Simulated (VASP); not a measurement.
# What PBE and r²SCAN cost for Li2Rh3

The system is a crystal of composition Li2Rh3. A run at the r²SCAN level (5 atoms, 12×12×12 k mesh) needed 72 min in VASP, with 1 MPI rank on an AMD EPYC (Zen 5).

Cell: 5 atoms, space group R-3m, edges of 4.881 Å, angles of 50.6°, 12.81 Å³ per atom. Single points with forces, stress and fields on a grid, computed with VASP 6.6.1. Settings: a 12×12×12 k mesh; no spin polarisation. Hardware for each run: 1 MPI rank on an AMD EPYC (Zen 5).

| Method | Basis | Gap (eV) | Pressure (GPa) | Largest force (eV/Å) | Wall time |
| --- | --- | --- | --- | --- | --- |
| PBE | PAW (Li_sv, Rh_pv), 750 eV | none | 0.0 | 0.002 | 13 min |
| r²SCAN | PAW (Li_sv, Rh_pv), 830 eV | none | −3.0 | 0.151 | 72 min |

No ratio is drawn from the two times, since the runs differ in settings. The time of r²SCAN includes a first step with PBE, which took 12 min.

Each step of the r²SCAN run was launched with `mpirun -np 1 vasp_std > vasp.out`.

Each time is the wall time of a single run on a shared host, where other jobs can slow it. Results belong to these settings; their convergence is not shown here.
